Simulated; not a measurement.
# The cost of calculations on C2H10N3Sc

C2H10N3Sc has 16 atoms, and is taken here as neutral and with spin multiplicity 1. A run at the CCSD(T)/def2-TZVPP level (359 basis functions) finished in 25 s, on one NVIDIA H100 GPU and 2 threads of an AMD EPYC 7R13 (Zen 3). Every run below took under a minute.

Neighbour distances include: Sc–N 1.99 to 2.00 Å, Sc–C 3.04 Å, C–N 1.44 Å, N–H 1.01 Å. Single points, run with an electronic-structure code. Each one ran with one NVIDIA H100 GPU and 2 threads of an AMD EPYC 7R13 (Zen 3).

| Method | Basis | Energy (hartree) | Correlation energy (hartree) | HOMO–LUMO gap (eV) | Dipole (D) | Wall time | Notes |
| --- | --- | --- | --- | --- | --- | --- | --- |
| LDA | def2-TZVPP (359 functions) | −1003.33601 | – | 2.73 | – | 15 s |  |
| BLYP-D4 | def2-TZVPP (359 functions) | −1007.33764 | – | 2.72 | – | 18 s |  |
| B97M-V | def2-TZVPP (359 functions) | −1007.17204 | – | 3.18 | – | 10 s |  |
| r²SCAN-D4 | def2-TZVPP (359 functions) | −1007.22155 | – | 3.34 | 0.02 | 13 s | also forces |
| BHLYP-D4 | def2-TZVPP (359 functions) | −1007.23884 | – | 6.66 | – | 14 s |  |
| HSE06-D4 | def2-TZVPP (359 functions) | −1006.89610 | – | 4.10 | – | 7.5 s |  |
| PBE0-D4 | def2-TZVPP (359 functions) | −1006.91884 | – | 4.86 | – | 7.5 s |  |
| B2PLYP | def2-TZVPP (359 functions) | −1007.02613 | – | – | – | 18 s | 10 frozen orbitals |
| MP2 | def2-QZVPP (678 functions) | −1006.31294 | −1.41977 | – | – | 8.5 s | 10 frozen orbitals |
| RPA@PBE | def2-TZVPP (359 functions) | −1006.88830 | −2.11879 | – | – | 16 s | 10 frozen orbitals |
| CCSD(T) | def2-TZVPP (359 functions) | −1006.28408 | −1.41657 | – | – | 25 s | 10 frozen orbitals |

No ratio to LDA/def2-TZVPP is drawn for the higher levels, because of different settings or a GPU on a shared host.

The CCSD(T)/def2-TZVPP run was launched with `dft run in.yaml --threads 2 --pin off --events-out ev --progress --plain --max-ram 32768MiB --backend cuda --devices 0, --max-vram 18GiB`.

Each time is the wall time of a single run on a shared host, where other jobs can slow it. Other jobs may have used the GPU too. The program was a development build of December 2026, and later builds may differ in speed. Unless noted, its times include a search for a lower state from other starts. Results belong to these settings; their convergence is not shown here.
